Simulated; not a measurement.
# SbP: results and run times by method

SbP has 2 atoms, and is taken here with a charge of +1 and with spin multiplicity 2. A run at the CCSD(T)/def2-QZVPP level (152 basis functions) finished in 9.5 s, on one NVIDIA H100 GPU and 2 threads of an AMD EPYC 7R13 (Zen 3). Every run below took under a minute.

Neighbour distances: Sb–P 2.18 Å. Single points, run with an electronic-structure code. Settings: unrestricted; core potential.

| Method | Basis | Energy (hartree) | Correlation energy (hartree) | Wall time | Hardware | Notes |
| --- | --- | --- | --- | --- | --- | --- |
| PBE-D4 | def2-TZVPP (92 functions) | −581.11309 | – | 4.2 s | 2 threads, AMD EPYC 7R13 (Zen 3) |  |
| r²SCAN-D4 | def2-TZVPP (92 functions) | −581.33139 | – | 12 s | 2 threads, AMD EPYC 7R13 (Zen 3) |  |
| B3LYP-D4 | def2-TZVPP (92 functions) | −581.36952 | – | 6.0 s | 2 threads, AMD EPYC 7R13 (Zen 3) |  |
| PBE0-D4 | def2-TZVPP (92 functions) | −581.14363 | – | 7.0 s | 2 threads, AMD EPYC 7R13 (Zen 3) |  |
| ωB97M-V | def2-TZVPP (92 functions) | −581.21021 | – | 17 s | 2 threads, AMD EPYC 7R13 (Zen 3) |  |
| B2PLYP | def2-TZVPP (92 functions) | −580.93984 | – | 9.0 s | 2 threads, AMD EPYC 7R13 (Zen 3) | 9 frozen orbitals |
| CCSD(T) | def2-TZVPP (92 functions) | −580.14894 | −0.44519 | 16 s | 2 threads, AMD EPYC 7R13 (Zen 3) | 9 frozen orbitals |
| CCSD(T) | def2-QZVPP (152 functions) | −580.37796 | −0.66295 | 9.5 s | 1 × NVIDIA H100 + 2 threads, AMD EPYC 7R13 (Zen 3) | 9 frozen orbitals |

No ratio to PBE-D4/def2-TZVPP is drawn for the higher levels, because of different hardware or settings or searches for a lower state. ⟨S²⟩ of the unrestricted determinant reaches 1.24, against 0.75 for a pure spin state. The T1 diagnostic reaches 0.060, so coupled cluster is less dependable here than usual.

The CCSD(T)/def2-QZVPP run was launched with `dft run in.yaml --threads 2 --pin off --events-out ev --progress --plain --max-ram 20480MiB --backend cuda --devices 0, --max-vram 18GiB`.

Each time is the wall time of a single run on a shared host, where other jobs can slow it. Other jobs may have used the GPU too. The program was a development build of December 2026, and later builds may differ in speed. Unless noted, its times include a search for a lower state from other starts. Results belong to these settings; their convergence is not shown here.
